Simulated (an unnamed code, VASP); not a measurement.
# The cost of calculations on P4

The system is a sheet of composition P4. A run at the G₀W₀+BSE@PBE level (4 atoms, 5×7×1 k mesh) finished in VASP, with 4 MPI ranks on an Intel Xeon Platinum 8488C (Sapphire Rapids).

Cell: 4 atoms, edges of 3.314, 4.376 and 28.062 Å, angles of 90°. Single points with analysis of states, computed with the unnamed code. Settings: a 12×9×1 k mesh; no spin polarisation. Hardware for each run: 4 threads of an Intel Xeon 6975P-C (Granite Rapids).

| Method | Basis | Gap (eV) | Wall time | Notes |
| --- | --- | --- | --- | --- |
| LDA | PAW, 420 eV | 0.59 | 2.7 s |  |
| PBE | PAW, 420 eV | 0.68 | 2.7 s |  |
| r²SCAN | PAW, 500 eV | 0.84 | 7.3 s | also fields on a grid |
| HSE06 | PAW, 420 eV | 1.32 | 3.4 min |  |
| PBE0 | PAW, 420 eV | 1.98 | 3.6 min |  |

On like hardware and at like settings, PBE0 took about 81 times as long as PBE. No ratio to PBE is drawn for r²SCAN, since the runs differ in settings. From PBE to HSE06 the gap goes from 0.68 to 1.32 eV.

Another structure of this composition: 4 atoms, edges of 4.544, 3.295 and 18.095 Å, angles of 90°. Single points, computed with VASP 6.6.1. Settings: a 5×7×1 k mesh; no spin polarisation.

| Method | Basis | Gap (eV) | Lowest direct exciton (eV) | Largest force (eV/Å) | Hardware | Notes |
| --- | --- | --- | --- | --- | --- | --- |
| PBE | PAW (P), 260 eV | 0.84 | – | 0.270 | 1 MPI rank, AMD EPYC 9R45 (Zen 5) | also forces, stress and bands on a path |
| G₀W₀+BSE@PBE | PAW (P_GW), 260 eV | 1.76 | 1.08 | – | 4 MPI ranks, Intel Xeon Platinum 8488C (Sapphire Rapids) | 170 bands; screening to 80 eV; BSE over 1 filled and 1 empty bands; PRECFOCK = Fast in GW |

The 1.76 eV of G₀W₀+BSE@PBE is a quasiparticle gap; its starting point has 0.83 eV. The exciton of G₀W₀+BSE@PBE is to be compared with that run's direct quasiparticle gap of 1.76 eV.

Another structure of this composition, at the start: 4 atoms, edges of 3.300, 4.600 and 16.100 Å, angles of 90°. Relaxations of the atoms and part of the cell, computed with the unnamed code. Further output: fields on a grid. Settings: a 10×8×1 k mesh; no spin polarisation.

| Method | Basis | Gap (eV) | Wall time | Hardware |
| --- | --- | --- | --- | --- |
| PBEsol | PAW, 420 eV | 0.69 | 47 s | 2 threads, Intel Xeon Platinum 8488C (Sapphire Rapids) |
| r²SCAN | PAW (an earlier set), 500 eV | 1.09 | 68 s | 2 threads, Intel Xeon 6975P-C (Granite Rapids) |

No ratio is drawn from the two times, since the runs differ in hardware and settings.

Each step of the G₀W₀+BSE@PBE run was launched with `mpirun -np 4 vasp_std > vasp.out`.

Times are wall-clock times, each measured once on a shared host, where other jobs can slow it. The unnamed code was a development build of December 2026, and later builds may differ in speed. Gaps are read on the k mesh, which can miss the band edges. The results hold for the settings shown, and need not be converged.
